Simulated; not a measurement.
# How long does CCSD(T) take for C3HF2?

C3HF2 (SMILES Fc1[cH+]c1F) has 6 atoms, and is taken here with a charge of +1 and with spin multiplicity 1. A run at the CCSD(T)/def2-TZVP level (161 basis functions) took 9.3 s, on 2 threads of an Arm Neoverse V1.

Neighbour distances: C–F 1.26 Å, C–C 1.36 to 1.37 Å, C–H 1.09 Å. Single points, run with an electronic-structure code. Each one ran with 2 threads of an Arm Neoverse V1.

| Method | Basis | Energy (hartree) | Correlation energy (hartree) | HOMO–LUMO gap (eV) | Wall time | Notes |
| --- | --- | --- | --- | --- | --- | --- |
| PBE0 | def2-TZVPD (200 functions) | −313.98437 | – | 9.36 | 3.9 s | also forces |
| CCSD(T) | def2-TZVP (161 functions) | −313.74893 | −0.95136 | – | 9.3 s | 5 frozen orbitals |

No ratio is drawn from the two times, since the runs differ in settings.

Another geometry was used too. Neighbour distances: C–F 1.25 Å, C–C 1.39 Å, C–H 1.08 Å. Single point, run with an electronic-structure code. Settings: def2-SVP (75 functions); no search from other starts. r²SCAN-D4 took 1.1 s on 2 threads of an Arm Neoverse V1. Result: energy −313.78284 hartree.

The CCSD(T)/def2-TZVP run was launched with `dft run input.yaml --threads 2 --pin off --max-ram 4350MiB --events-out events.jsonl --progress --plain --runs-dir runs`.

Times are wall-clock times, each measured once on a shared host, where other jobs can slow it. The times of the program are those of a development build of December 2026. Unless noted, its times include a search for a lower state from other starts. The results hold for the settings shown, and need not be converged.
